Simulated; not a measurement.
# What HF and r²SCAN cost for CH6LiSi2

CH6LiSi2 has 10 atoms, and is taken here with a charge of +1 and with spin multiplicity 1. A run at the r²SCAN-D4/def2-SVP level (89 basis functions) took 1.9 s, on 2 threads of an Arm Neoverse V1. Every run below took under ten seconds.

Neighbour distances include: Si–Si 2.29 Å, Si–C 1.92 Å, Si–H 1.47 to 1.48 Å, C–H 1.09 Å. No bond of normal length joins CH5Si2 and LiH, which come within 2.42 Å. Single points, run with an electronic-structure code. Each run used 2 threads of an Arm Neoverse V1.
- r²SCAN-D4 (def2-SVP, 89 functions; no search from other starts): 1.9 s; energy −627.56466 hartree
- HF (STO-3G, 34 functions): 0.14 s; energy −619.18284 hartree

No cost ratio is given, since the runs differ in settings.

The r²SCAN-D4/def2-SVP run was launched with `dft run input.yaml --threads 2 --pin off --max-ram 4350MiB --events-out events.jsonl --progress --plain --runs-dir runs`.

Times are wall-clock times, each measured once on a shared host, where other jobs can slow it. The times of the program are those of a development build of December 2026. Unless noted, its times include a search for a lower state from other starts. Results belong to these settings; their convergence is not shown here.
